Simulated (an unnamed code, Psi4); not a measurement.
# What PBE and CCSD(T) cost for C4H3

C4H3 (SMILES [C]#CC=C) has 7 atoms, and is taken here as neutral and with spin multiplicity 2. A run at the CCSD(T)/def2-TZVPP level (166 basis functions) finished in 2.1 min in the unnamed code, on 2 threads of an Intel Xeon Platinum 8259CL (Cascade Lake).

Neighbour distances: C–C 1.27 to 1.39 Å, C–H 1.08 to 1.09 Å. Single points, run with the unnamed code. Settings: def2-TZVPP (166 functions); unrestricted. Hardware for each run: 2 threads of an Intel Xeon Platinum 8259CL (Cascade Lake).

| Method | Energy (hartree) | Correlation energy (hartree) | Wall time | Notes |
| --- | --- | --- | --- | --- |
| PBE-D4 | −153.87813 | – | 6.5 s |  |
| r²SCAN-D4 | −153.98587 | – | 12 s |  |
| B3LYP-D4 | −154.09416 | – | 10 s |  |
| PBE0-D4 | −153.88533 | – | 9.5 s |  |
| ωB97M-V | −154.01312 | – | 31 s |  |
| CCSD(T) | −153.72811 | −0.62527 | 2.1 min | 4 frozen orbitals |

No ratio to PBE-D4 is drawn for the higher levels, because of different settings or searches for a lower state. ⟨S²⟩ of the unrestricted determinant reaches 1.02, against 0.75 for a pure spin state.

Another geometry was used too. Neighbour distances: C–C 1.24 to 1.40 Å, C–H 1.08 to 1.10 Å. Single points, run with Psi4 1.11. Settings: 6-311+G** (106 functions); unrestricted.

| Method | Energy (hartree) | Correlation energy (hartree) | Dipole (D) | Notes |
| --- | --- | --- | --- | --- |
| revPBE | −154.02252 | – | 4.31 | also forces |
| TPSS | −154.09109 | – | 4.73 | also forces |
| DSD-PBEP86 | −153.70606 | – | – | 4 frozen orbitals; density fitting for correlation |
| MP3 | −153.56761 | −0.48581 | – | 4 frozen orbitals |

No ratio to revPBE is drawn for TPSS, DSD-PBEP86 or MP3, since the runs differ in hardware or settings. ⟨S²⟩ of the unrestricted determinant reaches 1.61, against 0.75 for a pure spin state.

The CCSD(T)/def2-TZVPP run was launched with `dft run in.yaml --threads 2 --pin off --events-out ev --progress --plain --max-ram 4352MiB`.

Times are wall-clock times, each measured once on a host shared with other jobs, which makes it rough. The times of the unnamed code are those of a development build of December 2026. Unless noted, its times include a search for a lower state from other starts. The results hold for the settings shown, and need not be converged.
